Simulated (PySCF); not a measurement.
# How long does B3LYP take for CeH6O3?

CeH6O3 has 10 atoms, and is taken here with a charge of +2 and with spin multiplicity 1. A run at the B3LYP level (103 basis functions) took 5.3 s in PySCF, on 2 threads of an Arm Neoverse V1, building on an earlier run. Every run below took under ten seconds.

Neighbour distances: Ce–O 2.58 Å, O–H 0.97 Å. Single points with forces, computed with PySCF 2.14.0. Settings: Ce lcecp-0-SVP with ECP48, O def2-SVP, H def2-SVP (103 functions); density fitting; 2 f electrons in the core, outside the multiplicity; started from an earlier run. Hardware for each run: 2 threads of an Arm Neoverse V1.

| Method | Energy (hartree) | HOMO–LUMO gap (eV) | Wall time |
| --- | --- | --- | --- |
| HF | −253.84007 | 16.33 | 2.6 s |
| B3LYP | −255.35318 | 8.36 | 5.3 s |

No ratio is drawn from the two times, because of a start from an earlier run.

The B3LYP run was launched with `OMP_NUM_THREADS=2 python run.py`.

Times are wall-clock times, each measured once on a host shared with other jobs, which makes it rough. Results belong to these settings; their convergence is not shown here.
